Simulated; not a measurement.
B6Si2: results and run times by method

B6Si2 has 8 atoms, and is taken here with a charge of −1 and with spin multiplicity 2. A run at the CCSD(T)/def2-SVPD level (168 basis functions) finished in 93 s, on 4 threads of an Arm Neoverse V2, building on an earlier run. Every run below took under five minutes.

Neighbour distances: Si–Si 2.47 Å, B–Si 1.88 to 2.05 Å, B–B 1.53 to 1.76 Å. Single points, computed with an electronic-structure code. Settings: unrestricted; no search from other starts. Each one ran with 4 threads of an Arm Neoverse V2.

Method     Basis                       Energy (hartree)  Correlation energy (hartree)  Wall time  Notes
PBE-D4     def2-TZVPD (308 functions)  −727.50331        –                             11 s       started from an earlier run; also forces
r²SCAN-D4  def2-TZVPD (308 functions)  −727.86677        –                             18 s       started from an earlier run
HF         STO-3G (48 functions)       −716.90561        –                             0.35 s
BHLYP-D4   def2-TZVPD (308 functions)  −727.89972        –                             44 s       started from an earlier run
PBE0-D4    def2-TZVPD (308 functions)  −727.56240        –                             19 s       started from an earlier run
ωB97M-V    def2-TZVPD (308 functions)  −727.88709        –                             1.8 min    started from an earlier run
MP2        def2-TZVPD (308 functions)  −726.56693        −0.76466                      13 s       16 frozen orbitals; started from an earlier run
CCSD(T)    def2-SVPD (168 functions)   −726.21874        −0.76555                      93 s       16 frozen orbitals; started from an earlier run

No ratio to PBE-D4/def2-TZVPD is drawn for the higher levels, since the runs differ in settings. The highest filled level lies above zero in at least one run, where the extra charge is then held only by the finite basis. ⟨S²⟩ of the unrestricted determinant reaches 2.00, against 0.75 for a pure spin state. The T1 diagnostic reaches 0.053, so coupled cluster is less dependable here than usual.

The CCSD(T)/def2-SVPD run was launched with:
    dft run in.yaml --threads 4 --pin off --events-out ev --progress --plain --max-ram 4787MiB

Each time is the wall time of a single run on a host shared with other jobs, which makes it rough. The times of the program are those of a development build of December 2026. Results belong to these settings; their convergence is not shown here.
